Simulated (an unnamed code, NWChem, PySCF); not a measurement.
C2H8BN: results and run times by method

C2H8BN has 12 atoms, and is taken here as neutral and with spin multiplicity 1. A run at the CCSD(T)/def2-TZVPP level (236 basis functions) needed 4.9 min in the unnamed code, on 4 threads of an Arm Neoverse V1, building on an earlier run.

Neighbour distances: B–N 1.40 Å, B–C 1.58 Å, N–H 1.01 Å, C–H 1.10 Å. Single points, computed with the unnamed code. Settings: no search from other starts.

Method     Basis                       Energy (hartree)  Correlation energy (hartree)  HOMO–LUMO gap (eV)  Dipole (D)  Wall time  Hardware                    Notes
LDA        def2-TZVP (172 functions)   −159.23843        –                             6.81                –           0.90 s     4 threads, Arm Neoverse V1  started from an earlier run
PBE-D4     def2-TZVP (172 functions)   −160.53132        –                             6.76                1.33        1.5 s      4 threads, Arm Neoverse V1  started from an earlier run; also forces
B97M-V     def2-TZVP (172 functions)   −160.75935        –                             7.21                –           6.0 s      4 threads, Arm Neoverse V1  started from an earlier run
r²SCAN-D4  def2-TZVP (172 functions)   −160.65572        –                             7.56                –           2.9 s      4 threads, Arm Neoverse V1  started from an earlier run
HF         6-31G (52 functions)        −159.53557        –                             16.84               –           0.20 s     4 threads, Arm Neoverse V1
B3LYP-D4   def2-TZVP (172 functions)   −160.78206        –                             8.31                –           2.3 s      4 threads, Arm Neoverse V1  started from an earlier run
PBE0-D4    def2-TZVP (172 functions)   −160.55933        –                             8.89                –           3.3 s      4 threads, Arm Neoverse V1  started from an earlier run
ωB97M-V    def2-TZVP (172 functions)   −160.66421        –                             12.54               –           5.5 s      4 threads, Arm Neoverse V1  started from an earlier run
B2PLYP     def2-TZVP (172 functions)   −160.59872        –                             –                   –           3.3 s      4 threads, Arm Neoverse V1  4 frozen orbitals; started from an earlier run
MP2        def2-TZVP (172 functions)   −160.30825        −0.65479                      –                   –           1.1 s      4 threads, Arm Neoverse V1  4 frozen orbitals; started from an earlier run
RPA@PBE    def2-TZVP (172 functions)   −160.71893        −1.10095                      –                   –           2.8 s      4 threads, Arm Neoverse V1  4 frozen orbitals; started from an earlier run
CCSD(T)    def2-TZVP (172 functions)   −160.38047        −0.72701                      –                   –           31 s       2 threads, Arm Neoverse V2  4 frozen orbitals; started from an earlier run
CCSD(T)    def2-TZVPP (236 functions)  −160.40403        −0.74691                      –                   –           4.9 min    4 threads, Arm Neoverse V1  4 frozen orbitals; started from an earlier run

No ratio to PBE-D4/def2-TZVP is drawn for the higher levels, since the runs differ in hardware or settings. MP2/def2-TZVP gives 90 % of the correlation energy of CCSD(T)/def2-TZVP.

Another geometry was used too. Neighbour distances: B–N 1.40 Å, B–C 1.58 Å, N–H 1.01 Å, C–H 1.09 to 1.10 Å. Single points, run with PySCF 2.14.0. Settings: def2-TZVPP (236 functions); density fitting. Each run used 2 threads of an Intel Xeon 6975P-C (Granite Rapids).

Method     Energy (hartree)  Correlation energy (hartree)  HOMO–LUMO gap (eV)  Dipole (D)  Notes
PBE-D4     −160.53484        –                             6.78                1.30
r²SCAN-D4  −160.66027        –                             7.59                1.25
ωB97M-V    −160.66965        –                             12.54               1.27
PBE-QIDH   −160.53648        –                             –                   –           4 frozen orbitals
MP2        −160.33405        −0.67588                      –                   –           4 frozen orbitals
CCSD(T)    −160.40476        −0.74658                      –                   –           4 frozen orbitals

MP2 gives 91 % of the correlation energy of CCSD(T).

Neighbour distances at the start: B–N 1.51 Å, B–C 1.53 to 1.56 Å, N–H 1.08 to 1.09 Å, C–H 1.09 to 1.15 Å. Geometry optimisations, computed with the unnamed code.

Method     Basis                    Energy (hartree)  Dipole (D)  Wall time  Hardware
r²SCAN-D4  6-31G* (76 functions)    −160.57911        1.39        29 s       1 thread, Intel Xeon Platinum 8488C (Sapphire Rapids)
PBE0-D4    def2-SVP (96 functions)  −160.38451        1.44        25 s       2 threads, Arm Neoverse V1

No ratio is drawn from the two times, since the runs differ in hardware and settings.

Neighbour distances: B–N 1.40 Å, B–C 1.58 Å, N–H 1.01 Å, C–H 1.09 to 1.10 Å. Single points, computed with NWChem 7.3.0. Each run used 1 thread of an Intel Xeon 6975P-C (Granite Rapids).

Method   Basis                      Energy (hartree)  Correlation energy (hartree)  HOMO–LUMO gap (eV)  Dipole (D)  Notes
r²SCAN   6-311G** (120 functions)   −160.63797        –                             7.60                1.40        also forces
TPSSh    def2-TZVP (172 functions)  −160.77097        –                             7.90                1.32        also forces
CCSD(T)  3-21G (52 functions)       −159.11352        −0.39276                      –                   –           4 frozen orbitals

No ratio to r²SCAN/6-311G** is drawn for TPSSh/def2-TZVP or CCSD(T)/3-21G, since the runs differ in settings.

The CCSD(T)/def2-TZVPP (unnamed code) run was launched with:
    dft run in.yaml --threads 4 --pin off --events-out ev --progress --plain --max-ram 3916MiB

Times are wall-clock times, each measured once on a shared host, where other jobs can slow it. The times of the unnamed code are those of a development build of December 2026. Unless noted, its times include a search for a lower state from other starts. Results belong to these settings; their convergence is not shown here.
